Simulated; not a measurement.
# ZnB63P63 at 3 levels of theory: results, times and hardware

The system is a supercell of composition ZnB63P63. A run at the HSE06 level (127 atoms, 1×1×1 shifted k mesh) took 25 s, on one NVIDIA H100 GPU and 4 threads of an AMD EPYC 7R13 (Zen 3), building on an earlier run. Every run below took under a minute.

Cell: 127 atoms, edges of 12.864 Å, angles of 60°, 11.85 Å³ per atom. Single points with forces, run with an electronic-structure code. Settings: no spin polarisation. Hardware for each run: one NVIDIA H100 GPU and 4 threads of an AMD EPYC 7R13 (Zen 3).
- PBE (plane waves to 420 eV with PAW (an earlier set); 2×2×2 shifted mesh; started from an earlier run; also populations and analysis of states): 12 s; gap 0.78 eV, largest force 0.112 eV/Å
- r²SCAN (plane waves to 500 eV with PAW (an earlier set); 2×2×2 shifted mesh): 8.0 s; gap 0.85 eV, largest force 0.272 eV/Å
- HSE06 (plane waves to 420 eV with PAW (an earlier set); 1×1×1 shifted mesh; started from an earlier run; also populations and analysis of states): 25 s; largest force 0.498 eV/Å

No ratio to PBE is drawn for r²SCAN or HSE06, since the runs differ in settings. At one k point in this cell, the results of HSE06 may be off.

Each time is the wall time of a single run on a host shared with other jobs, which makes it rough. Other jobs may have used the GPU too. The times of the program are those of a development build of December 2026. Gaps lie between the cell's highest filled and lowest empty level on the k mesh. Results belong to these settings; their convergence is not shown here.
